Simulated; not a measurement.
# Timings for In3P: PBE and r²SCAN

The system is a crystal of composition In3P. A run at the r²SCAN level (8 atoms, 6×6×8 k mesh) needed 40 s, on 1 thread of an AMD EPYC 9R45 (Zen 5). Every run below took under five minutes.

Cell: 8 atoms, space group Cmcm, edges of 7.406, 7.406 and 3.843 Å, angles of 90°, 90° and 101.2°, 25.84 Å³ per atom. Single points with forces and stress, run with an electronic-structure code. Settings: a 6×6×8 k mesh; no spin polarisation. Hardware for each run: 1 thread of an AMD EPYC 9R45 (Zen 5).
- PBE (plane waves to 420 eV with PAW; also bands on a path, DOS, Bader charges and populations): 2.2 min; no gap, pressure 0.0 GPa, largest force 0.001 eV/Å
- r²SCAN (plane waves to 500 eV with PAW): 40 s; no gap, pressure −1.2 GPa, largest force 0.060 eV/Å

No cost ratio is given, since the runs differ in settings.

The r²SCAN run was launched with `dft run input.yaml --threads 1 --pin off --max-ram 2560MiB --backend cpu --events-out ev --progress --plain --runs-dir out`.

Times are wall-clock times, each measured once on a host shared with other jobs, which makes it rough. The times of the program are those of a development build of December 2026. Results belong to these settings; their convergence is not shown here.
